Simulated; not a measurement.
CH7GaMgSi: results and run times by method

CH7GaMgSi has 11 atoms, and is taken here as neutral and with spin multiplicity 1. A run at the r²SCAN-D4/def2-SVP level (117 basis functions) needed 3.0 s, on 2 threads of an Arm Neoverse V1. Every run below took under ten seconds.

Neighbour distances include: Mg–Ga 3.21 Å, Mg–Si 3.10 Å, Si–C 1.87 Å, Mg–C 2.10 Å. No bond of normal length joins CH6GaMgSi and H, which come within 2.15 Å. Single points, run with an electronic-structure code. Each one ran with 2 threads of an Arm Neoverse V1.

Method     Basis                     Energy (hartree)  Wall time  Notes
r²SCAN-D4  def2-SVP (117 functions)  −2456.16235       3.0 s      no search from other starts
HF         STO-3G (48 functions)     −2424.90128       1.5 s

No ratio is drawn from the two times, since the runs differ in settings.

The r²SCAN-D4/def2-SVP run was launched with:
    dft run input.yaml --threads 2 --pin off --max-ram 4350MiB --events-out events.jsonl --progress --plain --runs-dir runs

Each time is the wall time of a single run on a shared host, where other jobs can slow it. The times of the program are those of a development build of December 2026. Unless noted, its times include a search for a lower state from other starts. Results belong to these settings; their convergence is not shown here.
